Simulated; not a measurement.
# C4HClN2O at 2 levels of theory: results, times and hardware

C4HClN2O (SMILES N#Cc1cnoc1Cl) has 9 atoms, and is taken here as neutral and with spin multiplicity 1. A run at the r²SCAN-D4/def2-SVP level (121 basis functions) finished in 2.4 s, on 2 threads of an Arm Neoverse V2. Every run below took under ten seconds.

Neighbour distances include: C–Cl 1.69 Å, N–O 1.35 Å, C–O 1.34 Å, C–N 1.14 to 1.30 Å. Single points, computed with an electronic-structure code. Each run used 2 threads of an Arm Neoverse V2.

| Method | Basis | Energy (hartree) | Wall time | Notes |
| --- | --- | --- | --- | --- |
| r²SCAN-D4 | def2-SVP (121 functions) | −797.26121 | 2.4 s | no search from other starts |
| HF | STO-3G (45 functions) | −786.02547 | 0.24 s |  |

No ratio is drawn from the two times, since the runs differ in settings.

The r²SCAN-D4/def2-SVP run was launched with `dft run input.yaml --threads 2 --pin off --max-ram 4350MiB --events-out events.jsonl --progress --plain --runs-dir runs`.

Each time is the wall time of a single run on a shared host, where other jobs can slow it. The program was a development build of December 2026, and later builds may differ in speed. Unless noted, its times include a search for a lower state from other starts. The results hold for the settings shown, and need not be converged.
